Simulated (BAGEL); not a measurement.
# How long does B3LYP take for C2H6AlS?

C2H6AlS (SMILES C[C]([AlH3-])=S) has 10 atoms, and is taken here with a charge of −1 and with spin multiplicity 1. A run at the B3LYP/cc-pVDZ level (94 basis functions) took 20 s in BAGEL, on 1 thread of an Arm Neoverse N1. Every run below took under a minute.

Neighbour distances include: C–S 1.65 Å, Al–C 2.06 Å, C–C 1.50 Å, Al–H 1.59 to 1.61 Å. Single points, computed with BAGEL 1.2.2. Settings: cc-pVDZ (94 functions); density fitting with qzvpp-jkfit. Each one ran with 1 thread of an Arm Neoverse N1.

| Method | Energy (hartree) | HOMO–LUMO gap (eV) | Wall time |
| --- | --- | --- | --- |
| HF | −718.67105 | 10.21 | 3.3 s |
| B3LYP | −720.49462 | 3.30 | 20 s |
| PBE0 | −720.09559 | 3.68 | 20 s |

At the same numerical settings on the same kind of machine, PBE0 took about 6.0 times as long as HF.

The B3LYP run was launched with `BAGEL_NUM_THREADS=1 BAGEL input.json > input.out`.

Each time is the wall time of a single run on a shared host, where other jobs can slow it. The results hold for the settings shown, and need not be converged.
